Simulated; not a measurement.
# What PBE and CCSD(T) cost for CHBSi

CHBSi has 4 atoms, and is taken here as neutral and with spin multiplicity 5, which need not be its ground state. A run at the CCSD(T)/def2-QZVPP level (214 basis functions) finished in 6.9 min, on 4 threads of an Arm Neoverse N1. Every run below took under ten minutes.

Neighbour distances: Si–C 1.74 Å, B–Si 2.02 Å, B–C 1.47 Å, C–H 1.08 Å. Single points, computed with an electronic-structure code.

| Method | Basis | Energy (hartree) | Correlation energy (hartree) | Dipole (D) | Wall time | Hardware | Notes |
| --- | --- | --- | --- | --- | --- | --- | --- |
| PBE | cc-pVDZ (51 functions) | −352.49949 | – | – | 6.0 s | 1 thread, Arm Neoverse V2 | unrestricted |
| revPBE | cc-pVDZ (51 functions) | −352.66959 | – | – | 6.0 s | 1 thread, Arm Neoverse V2 | unrestricted |
| r²SCAN | cc-pVDZ (51 functions) | −352.68133 | – | 0.25 | 8.5 s | 1 thread, Arm Neoverse V2 | unrestricted; also forces |
| HF | cc-pVDZ (51 functions) | −351.80215 | – | – | 1.6 s | 1 thread, Arm Neoverse V2 | unrestricted |
| B3LYP | cc-pVDZ (51 functions) | −352.74758 | – | – | 8.0 s | 1 thread, Arm Neoverse V2 | unrestricted |
| BHLYP | cc-pVDZ (51 functions) | −352.69331 | – | – | 4.3 s | 1 thread, Arm Neoverse V2 | unrestricted |
| PBE0 | cc-pVDZ (51 functions) | −352.53420 | – | 0.25 | 2.5 s | 1 thread, Arm Neoverse V2 | unrestricted; also forces |
| B2PLYP | cc-pVDZ (51 functions) | −352.52600 | – | – | 6.5 s | 1 thread, Arm Neoverse V2 | 7 frozen orbitals; unrestricted |
| MP2 | cc-pVDZ (51 functions) | −352.04752 | −0.25511 | – | 2.6 s | 1 thread, Arm Neoverse V2 | no frozen orbitals; restricted open-shell; also forces |
| RPA@PBE | cc-pVDZ (51 functions) | −352.20217 | −0.42827 | – | 8.5 s | 1 thread, Arm Neoverse V2 | 7 frozen orbitals; unrestricted |
| FIC-NEVPT4(SD)(10,8) | STO-3G (20 functions) | −347.73148 | – | – | 1.5 s | 1 thread, Arm Neoverse V2 | frozen core; restricted open-shell; no search from other starts; density fitting |
| CCSD(T) | def2-TZVPP (118 functions) | −352.15572 | −0.32887 | – | 18 s | 1 × NVIDIA H100 + 2 threads, AMD EPYC 7R13 (Zen 3) | 7 frozen orbitals; unrestricted |
| CCSD(T) | def2-QZVPP (214 functions) | −352.18422 | −0.34595 | – | 6.9 min | 4 threads, Arm Neoverse N1 | 7 frozen orbitals; unrestricted |
| CCSDT(Q) | cc-pVDZ (51 functions) | −352.07785 | −0.27924 | – | 53 s | 1 thread, Arm Neoverse V2 | 7 frozen orbitals; unrestricted |

No ratio to PBE/cc-pVDZ is drawn for the higher levels, because of different hardware or settings or searches for a lower state. Some correlated runs don't start from the lowest Hartree–Fock determinant. The T1 diagnostic reaches 0.050, so coupled cluster is less dependable here than usual.

The CCSD(T)/def2-QZVPP run was launched with `dft run in.yaml --threads 4 --pin off --events-out ev --progress --plain --max-ram 9574MiB`.

Times are wall-clock times, each measured once on a host shared with other jobs, which makes it rough. Other jobs may have used the GPU too. The times of the program are those of a development build of December 2026. Unless noted, its times include a search for a lower state from other starts. Results belong to these settings; their convergence is not shown here.
